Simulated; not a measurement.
# What PBE and PBE0 cost for B3H6

B3H6 has 9 atoms, and is taken here with a charge of +1 and with spin multiplicity 3, which need not be its ground state. A run at the PBE0-D4/def2-TZVP level (129 basis functions) needed 1.4 s, on 4 threads of an Arm Neoverse V1. Every run below took under ten seconds.

Neighbour distances: B–B 1.61 to 1.74 Å, B–H 1.19 to 1.25 Å. Single points, computed with an electronic-structure code. Settings: def2-TZVP (129 functions); unrestricted; no search from other starts. Hardware for each run: 4 threads of an Arm Neoverse V1.
- PBE-D4 (started from an earlier run): 1.4 s; energy −77.52979 hartree
- r²SCAN-D4 (started from an earlier run): 2.7 s; energy −77.60974 hartree
- PBE0-D4: 1.4 s; energy −77.54597 hartree

No ratio to PBE-D4 is drawn for r²SCAN-D4 or PBE0-D4, because of different settings or a start from an earlier run.

The PBE0-D4 run was launched with `dft run in.yaml --threads 4 --pin off --events-out ev --progress --plain --max-ram 3916MiB`.

Times are wall-clock times, each measured once on a host shared with other jobs, which makes it rough. The times of the program are those of a development build of December 2026. The results hold for the settings shown, and need not be converged.
